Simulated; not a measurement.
The cost of calculations on CH6FGeNSi

CH6FGeNSi (SMILES N[C]1(F)[SiH2][GeH2]1) has 11 atoms, and is taken here as neutral and with spin multiplicity 1. A run at the CCSD(T)/def2-TZVPP level (267 basis functions) needed 5.6 min, on 4 threads of an Arm Neoverse V2.

Neighbour distances include: Ge–Si 2.32 Å, Ge–C 2.02 Å, Si–C 1.91 Å, C–F 1.40 Å. Single points, computed with an electronic-structure code. Each run used 4 threads of an Arm Neoverse V2.

Method     Basis                       Energy (hartree)  Correlation energy (hartree)  HOMO–LUMO gap (eV)  Dipole (D)  Wall time  Notes
PBE-D4     def2-TZVPP (267 functions)  −2562.17434       –                             4.34                1.31        3.2 s      also forces
r²SCAN-D4  def2-TZVPP (267 functions)  −2562.71347       –                             4.80                1.33        6.5 s      also forces
PBE0-D4    def2-TZVPP (267 functions)  −2562.25936       –                             6.25                –           4.4 s
ωB97M-V    def2-TZVPP (267 functions)  −2562.63163       –                             9.97                1.30        16 s       also forces
ωB97X-V    def2-TZVPP (267 functions)  −2562.54135       –                             10.39               –           11 s
B2PLYP     def2-TZVPP (267 functions)  −2562.21291       –                             –                   –           8.0 s      17 frozen orbitals
MP2        def2-QZVPP (510 functions)  −2560.95753       −1.33195                      –                   –           36 s       17 frozen orbitals
CCSD(T)    def2-TZVPP (267 functions)  −2560.64971       −1.08340                      –                   –           5.6 min    17 frozen orbitals

With matching settings and hardware, r²SCAN-D4/def2-TZVPP took about 2.0 times as long as PBE-D4/def2-TZVPP, and ωB97M-V/def2-TZVPP about 4.8 times. No ratio to PBE-D4/def2-TZVPP is drawn for the other higher levels, since the runs differ in settings.

The CCSD(T)/def2-TZVPP run was launched with:
    dft run in.yaml --threads 4 --pin off --events-out ev --progress --plain --max-ram 10444MiB

Each time is the wall time of a single run on a shared host, where other jobs can slow it. The times of the program are those of a development build of December 2026. Unless noted, its times include a search for a lower state from other starts. Results belong to these settings; their convergence is not shown here.
